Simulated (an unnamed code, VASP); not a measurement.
# Mg3La at 3 levels of theory: results, times and hardware

The system is a crystal of composition Mg3La. A run at the r²SCAN level (4 atoms, 8×8×8 k mesh) took 8.4 s in the unnamed code, on 2 threads of an Arm Neoverse V2.

Cell: 4 atoms, space group Pm-3m, edges of 4.828 Å, angles of 90°, 28.13 Å³ per atom. Single points with forces, stress and populations, run with the unnamed code. Settings: an 8×8×8 k mesh; no spin polarisation. Each run used 2 threads of an Arm Neoverse V2.

| Method | Basis | Gap (eV) | Pressure (GPa) | Wall time | Notes |
| --- | --- | --- | --- | --- | --- |
| LDA | PAW, 420 eV | none | −2.4 | 3.2 s |  |
| PBEsol | PAW, 420 eV | none | −1.1 | 3.3 s |  |
| r²SCAN | PAW, 500 eV | none | 0.2 | 8.4 s | also fields on a grid |

No ratio to LDA is drawn for r²SCAN, since the runs differ in settings.

Starting cell: 4 atoms, edges of 4.826 Å, angles of 90°, 28.11 Å³ per atom. Relaxation of the atoms, run with VASP 6.6.1. Settings: plane waves to 520 eV with PAW (La, Mg); a 4×4×4 k mesh; no spin polarisation; r²SCAN. Result: no gap.

The r²SCAN (unnamed code) run was launched with `dft run input.yaml --threads 2 --pin off --max-ram 2662MiB --backend cpu --events-out ev --progress --plain --runs-dir out`.

Each time is the wall time of a single run on a shared host, where other jobs can slow it. The times of the unnamed code are those of a development build of December 2026. Results belong to these settings; their convergence is not shown here.
